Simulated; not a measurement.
# AlNH2OF: results and run times by method

AlNH2OF has 6 atoms, and is taken here as neutral and with spin multiplicity 2. A run at the MP2/def2-TZVP level (142 basis functions) finished in 27 s, on 1 thread of an Arm Neoverse V2. Every run below took under a minute.

Neighbour distances: Al–F 1.66 Å, Al–O 1.75 Å, Al–N 1.75 Å, N–H 1.01 Å. Single points, computed with an electronic-structure code. Settings: def2-TZVP (142 functions); unrestricted. Each one ran with 1 thread of an Arm Neoverse V2.

| Method | Energy (hartree) | Correlation energy (hartree) | Wall time | Notes |
| --- | --- | --- | --- | --- |
| PBE | −473.26452 | – | 25 s |  |
| HF | −472.06802 | – | 22 s |  |
| B3LYP | −473.67210 | – | 19 s |  |
| MP2 | −472.78299 | −0.71497 | 27 s | 8 frozen orbitals |

No ratio to PBE is drawn for B3LYP or MP2, because of searches for a lower state.

The MP2 run was launched with `dft run job.yaml --threads 1 --pin off --max-ram 3480MiB --events-out events.jsonl --progress --plain --runs-dir runs`.

Each time is the wall time of a single run on a host shared with other jobs, which makes it rough. The program was a development build of December 2026, and later builds may differ in speed. Unless noted, its times include a search for a lower state from other starts. The results hold for the settings shown, and need not be converged.
